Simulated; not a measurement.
What PBE and HSE06 cost for Hf31BO64

The system is a supercell of composition Hf31BO64 with a charge of −1 per cell. A run at the HSE06 level (96 atoms, 1×1×1 k mesh) took 17 s, on one NVIDIA H100 GPU and 5 threads of an AMD EPYC 7R13 (Zen 3), building on an earlier run. Every run below took under five minutes.

Cell: 96 atoms, edges of 10.589, 11.438 and 10.203 Å, angles of 90°, 90° and 62.4°, 11.41 Å³ per atom. Single points with forces, computed with an electronic-structure code. Settings: a 1×1×1 k mesh; no spin polarisation. Hardware for each run: one NVIDIA H100 GPU and 5 threads of an AMD EPYC 7R13 (Zen 3).

Method  Basis                         Gap (eV)  Largest force (eV/Å)  Wall time  Notes
PBE     PAW (an earlier set), 420 eV  4.35      0.016                 2.1 s      started from an earlier run
r²SCAN  PAW (an earlier set), 500 eV  4.85      0.227                 3.0 s
HSE06   PAW (an earlier set), 420 eV  5.99      0.404                 17 s       started from an earlier run; also populations and analysis of states

No ratio to PBE is drawn for r²SCAN or HSE06, since the runs differ in settings. From PBE to HSE06 the gap goes from 4.35 to 5.99 eV.

Another structure of this composition, at the start: 96 atoms, edges of 10.457, 10.035 and 10.083 Å, angles of 90°, 11.02 Å³ per atom. Relaxation of the atoms, computed with an electronic-structure code. Further output: populations and analysis of states. Settings: plane waves to 420 eV with PAW; a 1×1×1 shifted k mesh; no spin polarisation; symmetry off. HSE06 took 96 s on one NVIDIA GB200 GPU and 8 threads of an Arm Neoverse V2. Result: gap 6.05 eV.

The HSE06 (relaxation) run was launched with:
    dft run in.yaml --threads 8 --pin off --max-ram 118750MiB --runs-dir r --events-out ev --progress --plain --backend cuda --devices 0, --max-vram 170GiB

Each time is the wall time of a single run on a host shared with other jobs, which makes it rough. Other jobs may have used the GPU too. The program was a development build of December 2026, and later builds may differ in speed. Gaps lie between the cell's highest filled and lowest empty level on the k mesh. The results hold for the settings shown, and need not be converged.
